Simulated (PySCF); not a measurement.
# What mPW1PW91 and HSE06 cost for C5H10GeO

C5H10GeO (SMILES [GeH3][C]12CCCC1O2) has 17 atoms, and is taken here as neutral and with spin multiplicity 1. An NMR calculation at the HSE06/pcSseg-1 level (193 basis functions) finished in 49 s in PySCF, on 1 thread of an Arm Neoverse V1. Every run below took under a minute.

Neighbour distances include: Ge–C 1.95 Å, C–O 1.39 to 1.41 Å, C–C 1.46 to 1.54 Å, Ge–H 1.49 to 1.50 Å. NMR calculations, computed with PySCF 2.14.0 (with in-house routines). Settings: pcSseg-1 (193 functions); density fitting. Each run used 1 thread of an Arm Neoverse V1.

| Method | Mean C shielding (ppm) | Mean H shielding (ppm) | HOMO–LUMO gap (eV) | Wall time | Notes |
| --- | --- | --- | --- | --- | --- |
| HSE06 | 145.9 | 29.24 | 7.92 | 49 s | continuum solvent, dimethylsulfoxide |
| mPW1PW91 | 145.8 | 29.30 | 8.78 | 36 s | continuum solvent, water; also field gradients |

No ratio is drawn from the two times, since the runs differ in settings.

Times are wall-clock times, each measured once on a shared host, where other jobs can slow it. Results belong to these settings; their convergence is not shown here.
